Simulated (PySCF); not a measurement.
# How long does ωB97X take for C3H5Br?

C3H5Br (SMILES [CH2]C(C)=[Br+]) has 9 atoms, and is taken here with a charge of +1 and with spin multiplicity 2. A run at the ωB97X-D3(BJ)/def2-TZVP level (171 basis functions) took 13 s in PySCF, on 1 thread of an Arm Neoverse V2. Every run below took under a minute.

Neighbour distances: C–Br 1.82 Å, C–C 1.40 to 1.47 Å, C–H 1.09 to 1.11 Å. Single points, run with PySCF 2.14.0 (with in-house routines). Settings: unrestricted; density fitting. Each one ran with 1 thread of an Arm Neoverse V2.

| Method | Basis | Energy (hartree) | Wall time |
| --- | --- | --- | --- |
| OPBE | def2-SVP (99 functions) | −2691.43661 | 5.8 s |
| ωB97X-D3(BJ) | def2-TZVP (171 functions) | −2691.14267 | 13 s |

No ratio is drawn from the two times, since the runs differ in settings.

Each time is the wall time of a single run on a host shared with other jobs, which makes it rough. The results hold for the settings shown, and need not be converged.
